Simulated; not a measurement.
What PBE and PBE0 cost for CH8Si

CH8Si has 10 atoms, and is taken here as neutral and with spin multiplicity 1. A geometry optimisation at the PBE0/def2-SVP level (72 basis functions) finished in 9.3 s, on 1 thread of an Arm Neoverse V2. Every run below took under ten seconds.

Neighbour distances at the start: Si–H 1.47 to 1.50 Å, C–H 1.10 Å. No bond of normal length joins SiH4 and CH4, which come within 1.87 Å. Geometry optimisation, run with an electronic-structure code. Settings: def2-SVP (72 functions). PBE0 took 9.3 s on 1 thread of an Arm Neoverse V2. Result: energy −332.08193 hartree, dipole 0.09 D.

Neighbour distances at the start: Si–H 1.47 to 1.50 Å, C–H 1.10 Å. No bond of normal length joins SiH4 and CH4, which come within 1.87 Å. Geometry optimisation, computed with an electronic-structure code. Settings: 6-31G* (50 functions). PBE-D4 took 8.9 s on 1 thread of an Arm Neoverse V1. Result: energy −332.13919 hartree, dipole 0.10 D.

The PBE0/def2-SVP run was launched with:
    dft run input.yaml --threads 1 --pin off --max-ram 2048MiB --backend cpu --events-out ev --progress --plain --runs-dir out

Times are wall-clock times, each measured once on a shared host, where other jobs can slow it. The times of the program are those of a development build of December 2026. Unless noted, its times include a search for a lower state from other starts. The results hold for the settings shown, and need not be converged.
